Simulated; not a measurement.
# BSi48C46: results and run times by method

The system is a supercell of composition BSi48C46 with a charge of +1 per cell. A run at the HSE06 level (95 atoms, 1×1×1 shifted k mesh) needed 3.5 min, on 8 threads of an Arm Neoverse V1, building on an earlier run. Every run below took under five minutes.

Cell: 95 atoms, edges of 10.718, 10.718 and 10.129 Å, angles of 90°, 90° and 120°, 10.61 Å³ per atom. Single points with forces, computed with an electronic-structure code. Settings: no spin polarisation. Hardware for each run: 8 threads of an Arm Neoverse V1.

| Method | Basis | k mesh | Gap (eV) | Largest force (eV/Å) | Wall time | Notes |
| --- | --- | --- | --- | --- | --- | --- |
| PBE | PAW (an earlier set), 420 eV | 2×2×2 shifted | 1.80 | 0.148 | 58 s | started from an earlier run; also populations and analysis of states |
| r²SCAN | PAW (an earlier set), 500 eV | 1×1×1 shifted | 2.09 | 0.179 | 21 s |  |
| HSE06 | PAW (an earlier set), 420 eV | 1×1×1 shifted | 2.67 | 0.235 | 3.5 min | started from an earlier run; also populations and analysis of states |

No ratio to PBE is drawn for r²SCAN or HSE06, since the runs differ in settings.

The HSE06 run was launched with `dft run input.yaml --threads 8 --pin off --max-ram 19783MiB --backend cpu --events-out ev --progress --plain --runs-dir out`.

Times are wall-clock times, each measured once on a shared host, where other jobs can slow it. The program was a development build of December 2026, and later builds may differ in speed. Gaps lie between the cell's highest filled and lowest empty level on the k mesh. Results belong to these settings; their convergence is not shown here.
